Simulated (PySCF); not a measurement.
# How long does r²SCAN take for C3HoN3?

C3HoN3 has 7 atoms, and is taken here as neutral and with spin multiplicity 1. A run at the r²SCAN level (117 basis functions) took 9.6 s in PySCF, on 2 threads of an Arm Neoverse V2, building on an earlier run. Every run below took under a minute.

Neighbour distances: Ho–N 2.18 Å, C–N 1.19 Å. Single points with forces, computed with PySCF 2.14.0. Settings: Ho lcecp-1-SVP with ECP56, N def2-SVP, C def2-SVP (117 functions); density fitting; 10 f electrons in the core, outside the multiplicity; started from an earlier run. Hardware for each run: 2 threads of an Arm Neoverse V2.

| Method | Energy (hartree) | HOMO–LUMO gap (eV) | Wall time |
| --- | --- | --- | --- |
| M06-L | −316.00772 | 4.02 | 9.9 s |
| r²SCAN | −315.88659 | 3.75 | 9.6 s |

No cost ratio is given, because of a start from an earlier run.

The r²SCAN run was launched with `OMP_NUM_THREADS=2 python run.py`.

Times are wall-clock times, each measured once on a shared host, where other jobs can slow it. Results belong to these settings; their convergence is not shown here.
